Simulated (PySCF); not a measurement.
# The cost of calculations on ReO2F2

ReO2F2 has 5 atoms, and is taken here as neutral and with spin multiplicity 2. A run at the TPSSh level (88 basis functions) took 8.4 s in PySCF, on 2 threads of an Arm Neoverse V2, building on an earlier run.

Neighbour distances: Re–F 1.89 Å, Re–O 1.71 Å. Single points with forces, run with PySCF 2.14.0. Settings: Re def2-SVP with ECP60, O def2-SVP, F def2-SVP (88 functions); unrestricted; density fitting; started from an earlier run. Hardware for each run: 2 threads of an Arm Neoverse V2.
- PBE: 3.8 s; energy −428.00732 hartree, dipole 0.20 D
- M06-L: 8.0 s; energy −428.27165 hartree, dipole 0.42 D
- HF: 2.3 s; energy −425.85459 hartree, dipole 1.06 D
- TPSSh: 8.4 s; energy −428.24892 hartree, dipole 0.31 D

No ratio to PBE is drawn for M06-L or TPSSh, because of a start from an earlier run. ⟨S²⟩ of the unrestricted determinant reaches 1.08, against 0.75 for a pure spin state.

The TPSSh run was launched with `OMP_NUM_THREADS=2 python run.py`.

Each time is the wall time of a single run on a shared host, where other jobs can slow it. Results belong to these settings; their convergence is not shown here.
